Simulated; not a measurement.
# The cost of calculations on CuBS2

The system is a crystal of composition CuBS2. A run at the HSE06 level (4 atoms, 4×4×2 k mesh) took 14 s, on 4 threads of an Arm Neoverse N1. Every run below took under a minute.

Cell: 4 atoms, space group P-4m2, edges of 3.245, 3.245 and 5.358 Å, angles of 90°, 14.11 Å³ per atom. Single points with forces and stress, run with an electronic-structure code. Settings: no spin polarisation. Each run used 4 threads of an Arm Neoverse N1.

| Method | Basis | k mesh | Gap (eV) | Pressure (GPa) | Largest force (eV/Å) | Wall time |
| --- | --- | --- | --- | --- | --- | --- |
| r²SCAN | PAW, 500 eV | 6×6×4 | 0.89 | 0.0 | 0.001 | 4.6 s |
| HSE06 | PAW, 420 eV | 4×4×2 | 1.73 | 0.9 | 0.443 | 14 s |

No ratio is drawn from the two times, since the runs differ in settings.

The HSE06 run was launched with `dft run input.yaml --threads 4 --pin off --max-ram 3686MiB --backend cpu --events-out ev --progress --plain --runs-dir out`.

Each time is the wall time of a single run on a host shared with other jobs, which makes it rough. The program was a development build of December 2026, and later builds may differ in speed. Gaps are read on the k mesh, which can miss the band edges. Results belong to these settings; their convergence is not shown here.
